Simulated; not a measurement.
# Hf8CO16: results and run times by method

The system is a supercell of composition Hf8CO16 with a charge of +1 per cell. A run at the HSE06 level (25 atoms, 1×1×1 shifted k mesh) finished in 44 s, on 8 threads of an Intel Xeon Platinum 8488C (Sapphire Rapids), building on an earlier run. Every run below took under a minute.

Cell: 25 atoms, edges of 7.192, 7.352 and 7.330 Å, angles of 58.7°, 60.8° and 60.5°, 10.95 Å³ per atom. Single points with forces, computed with an electronic-structure code. Settings: a 1×1×1 shifted k mesh; spin-polarised; total moment held. Each run used 8 threads of an Intel Xeon Platinum 8488C (Sapphire Rapids).

| Method | Basis | Gap (eV) | Largest force (eV/Å) | Net moment (μB) | Wall time | Notes |
| --- | --- | --- | --- | --- | --- | --- |
| PBE | PAW (an earlier set), 550 eV | 1.03 | 0.027 | 1.00 | 4.5 s |  |
| r²SCAN | PAW (an earlier set), 500 eV | 1.70 | 0.196 | 1.00 | 8.3 s |  |
| HSE06 | PAW (an earlier set), 420 eV | 2.55 | 0.524 | 1.00 | 44 s | started from an earlier run; also populations, field gradients and analysis of states |

No ratio to PBE is drawn for r²SCAN or HSE06, since the runs differ in settings.

The HSE06 run was launched with `dft run input.yaml --threads 8 --pin off --max-ram 18841MiB --backend cpu --events-out ev --progress --plain --runs-dir out`.

Times are wall-clock times, each measured once on a host shared with other jobs, which makes it rough. The times of the program are those of a development build of December 2026. With spin, its times can include a search for a lower state. Gaps lie between the cell's highest filled and lowest empty level on the k mesh. The 1×1×1 mesh is coarse, and a denser one would cost more. The results hold for the settings shown, and need not be converged.
